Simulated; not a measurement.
What PBE and CCSD(T) cost for MgSe2

MgSe2 has 3 atoms, and is taken here as neutral and with spin multiplicity 5, which need not be its ground state. A run at the CCSD(T)/def2-TZVPP level (128 basis functions) took 23 s, on 4 threads of an Arm Neoverse V2, building on an earlier run.

Neighbour distances: Se–Se 2.73 Å, Mg–Se 2.69 Å. Single points, run with an electronic-structure code. Settings: unrestricted; started from an earlier run. Hardware for each run: 4 threads of an Arm Neoverse V2.

Method        Basis                       Energy (hartree)  Correlation energy (hartree)  Wall time  Notes
BLYP-D4       def2-TZVP (128 functions)   −5003.24058       –                             1.4 s      no search from other starts
PBE-D4        def2-TZVP (128 functions)   −5002.31029       –                             1.9 s      no search from other starts
r²SCAN-D4     def2-TZVP (128 functions)   −5003.09799       –                             5.0 s      no search from other starts
HF            def2-TZVP (128 functions)   −4999.29723       –                             4.4 s      no search from other starts
BHLYP-D4      def2-TZVP (128 functions)   −5003.11812       –                             5.5 s      no search from other starts
CAM-B3LYP-D4  def2-TZVP (128 functions)   −5003.37935       –                             6.0 s      no search from other starts
PBE0-D4       def2-TZVP (128 functions)   −5002.47026       –                             9.0 s
PBE-QIDH      def2-TZVP (128 functions)   −5001.78458       –                             6.5 s      19 frozen orbitals; no search from other starts
MP2           def2-TZVP (128 functions)   −4999.95036       −0.65313                      5.5 s      19 frozen orbitals; no search from other starts
RPA@PBE       def2-TZVP (128 functions)   −5000.28808       −1.06556                      2.0 s      19 frozen orbitals; no search from other starts
CCSD(T)       def2-TZVPP (128 functions)  −4999.99301       −0.69578                      23 s       19 frozen orbitals; no search from other starts

No ratio to PBE-D4/def2-TZVP is drawn for the higher levels, because of different settings or a start from an earlier run.

The CCSD(T)/def2-TZVPP run was launched with:
    dft run in.yaml --threads 4 --pin off --events-out ev --progress --plain --max-ram 3916MiB

Times are wall-clock times, each measured once on a shared host, where other jobs can slow it. The times of the program are those of a development build of December 2026. Unless noted, its times include a search for a lower state from other starts. The results hold for the settings shown, and need not be converged.
